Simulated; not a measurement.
# The cost of calculations on YbH12O6

YbH12O6 has 19 atoms, and is taken here with a charge of +2 and with spin multiplicity 1. A run at the PBE-QIDH/def2-TZVP level (354 basis functions) finished in 50 s, on 4 threads of an Intel Xeon at 2.5 GHz, building on an earlier run. Every run below took under a minute.

Neighbour distances: Yb–O 2.30 Å, O–H 0.99 Å. Single points, computed with an electronic-structure code. Settings: def2-TZVP (354 functions); no search from other starts; core potential. Each run used 4 threads of an Intel Xeon at 2.5 GHz.

| Method | Energy (hartree) | HOMO–LUMO gap (eV) | Wall time | Notes |
| --- | --- | --- | --- | --- |
| PBE-D4 | −1617.59941 | 0.13 | 21 s | started from an earlier run |
| PBE0-D4 | −1617.21619 | 3.57 | 31 s |  |
| PBE-QIDH | −1616.28591 | – | 50 s | 10 frozen orbitals; started from an earlier run |

No ratio to PBE-D4 is drawn for PBE0-D4 or PBE-QIDH, because of different settings or a start from an earlier run.

The PBE-QIDH run was launched with `dft run in.yaml --threads 4 --pin off --events-out ev --progress --plain --max-ram 6963MiB`.

Times are wall-clock times, each measured once on a host shared with other jobs, which makes it rough. The program was a development build of December 2026, and later builds may differ in speed. Results belong to these settings; their convergence is not shown here.
